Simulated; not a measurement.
# Cu2Cl2 at 3 levels of theory: results, times and hardware

Cu2Cl2 has 4 atoms, and is taken here as neutral and with spin multiplicity 3, which need not be its ground state. A run at the PBE0-D4/def2-TZVPD level (188 basis functions) took 27 s, on 4 threads of an Intel Xeon at 2.5 GHz. Every run below took under a minute.

Neighbour distances: Cu–Cu 2.44 Å, Cu–Cl 2.15 to 2.28 Å. Single points, run with an electronic-structure code. Settings: def2-TZVPD (188 functions); unrestricted; no search from other starts. Hardware for each run: 4 threads of an Intel Xeon at 2.5 GHz.

| Method | Energy (hartree) | Wall time | Notes |
| --- | --- | --- | --- |
| PBE-D4 | −4200.69256 | 8.5 s | started from an earlier run |
| r²SCAN-D4 | −4201.46387 | 19 s | started from an earlier run |
| PBE0-D4 | −4200.73865 | 27 s |  |

No ratio to PBE-D4 is drawn for r²SCAN-D4 or PBE0-D4, because of different settings or a start from an earlier run.

The PBE0-D4 run was launched with `dft run in.yaml --threads 4 --pin off --events-out ev --progress --plain --max-ram 4787MiB`.

Times are wall-clock times, each measured once on a shared host, where other jobs can slow it. The program was a development build of December 2026, and later builds may differ in speed. Results belong to these settings; their convergence is not shown here.
